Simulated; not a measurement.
C6H3N3 at 4 levels of theory: results, times and hardware

C6H3N3 (SMILES N#Cc1c[nH]c(C#N)c1) has 12 atoms, and is taken here as neutral and with spin multiplicity 1. A run at the CCSD(T)/def2-SVP level (141 basis functions) took 34 s, on 2 threads of an Intel Xeon Platinum 8488C (Sapphire Rapids). Every run below took under a minute.

Neighbour distances: C–N 1.16 to 1.39 Å, C–C 1.39 to 1.43 Å, N–H 1.01 Å, C–H 1.09 Å. Single points, computed with an electronic-structure code. Hardware for each run: 2 threads of an Intel Xeon Platinum 8488C (Sapphire Rapids).

Method   Basis                       Energy (hartree)  Correlation energy (hartree)  HOMO–LUMO gap (eV)  Dipole (D)  Wall time  Notes
PBE0     def2-SVPD (204 functions)   −393.93120        –                             6.05                3.99        6.0 s      also forces
MP2      def2-TZVPP (321 functions)  −393.91001        −1.49250                      –                   –           13 s       9 frozen orbitals
CCSD(T)  def2-SVP (141 functions)    −393.28633        −1.31168                      –                   –           34 s       9 frozen orbitals

No ratio to PBE0/def2-SVPD is drawn for MP2/def2-TZVPP or CCSD(T)/def2-SVP, since the runs differ in settings.

Another geometry was used too. Neighbour distances: C–N 1.15 to 1.37 Å, C–C 1.38 to 1.41 Å, N–H 1.01 Å, C–H 1.07 Å. Single point, run with an electronic-structure code. Settings: def2-SVP (141 functions); no search from other starts. r²SCAN-D4 took 1.9 s on 2 threads of an Intel Xeon Platinum 8488C (Sapphire Rapids). Result: energy −394.14490 hartree, HOMO–LUMO gap 4.60 eV.

The CCSD(T)/def2-SVP run was launched with:
    dft run input.yaml --threads 2 --pin off --max-ram 5220MiB --events-out events.jsonl --progress --plain --runs-dir runs

Each time is the wall time of a single run on a shared host, where other jobs can slow it. The program was a development build of December 2026, and later builds may differ in speed. Unless noted, its times include a search for a lower state from other starts. The results hold for the settings shown, and need not be converged.
